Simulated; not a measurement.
# PtAu2Se4 at 2 levels of theory: results, times and hardware

The system is a crystal of composition PtAu2Se4. A run at the r²SCAN level (7 atoms, 12×12×4 k mesh) finished in 88 s, on 1 thread of an Arm Neoverse V2. Every run below took under five minutes.

Cell: 7 atoms, space group P-3m1, edges of 4.003, 4.003 and 12.847 Å, angles of 90°, 90° and 120°, 25.47 Å³ per atom. Single points with forces and stress, run with an electronic-structure code. Settings: a 12×12×4 k mesh; no spin polarisation. Each run used 1 thread of an Arm Neoverse V2.

| Method | Basis | Gap (eV) | Pressure (GPa) | Largest force (eV/Å) | Wall time | Notes |
| --- | --- | --- | --- | --- | --- | --- |
| PBE | PAW, 420 eV | none | 0.0 | 0.000 | 3.3 min | also bands on a path, DOS, Bader charges, populations and fields on a grid |
| r²SCAN | PAW, 500 eV | none | −2.1 | 0.186 | 88 s |  |

No cost ratio is given, since the runs differ in settings.

The r²SCAN run was launched with `dft run input.yaml --threads 1 --pin off --max-ram 2560MiB --backend cpu --events-out ev --progress --plain --runs-dir out`.

Times are wall-clock times, each measured once on a shared host, where other jobs can slow it. The times of the program are those of a development build of December 2026. The results hold for the settings shown, and need not be converged.
